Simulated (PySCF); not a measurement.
# The cost of calculations on C8H8O

C8H8O (SMILES Cc1cccc(=O)cc1) has 17 atoms, and is taken here as neutral and with spin multiplicity 1. An NMR calculation at the HSE06/pcSseg-1 level (193 basis functions) needed 62 s in PySCF, on 1 thread of an Arm Neoverse V1.

Neighbour distances: C–O 1.23 Å, C–C 1.35 to 1.50 Å, C–H 1.08 to 1.09 Å. NMR calculations with field gradients, run with PySCF 2.14.0 (with in-house routines). Settings: pcSseg-1 (193 functions); density fitting.

| Method | Mean C shielding (ppm) | Mean H shielding (ppm) | HOMO–LUMO gap (eV) | Wall time | Hardware | Notes |
| --- | --- | --- | --- | --- | --- | --- |
| HSE06 | 48.9 | 26.42 | 3.80 | 62 s | 1 thread, Arm Neoverse V1 | also a triplet excitation |
| PBE0 | 49.8 | 26.41 | 4.56 | 20 s | 1 thread, Intel Xeon 6975P-C (Granite Rapids) |  |

No cost ratio is given, since the runs differ in hardware and settings.

Times are wall-clock times, each measured once on a host shared with other jobs, which makes it rough. Results belong to these settings; their convergence is not shown here.
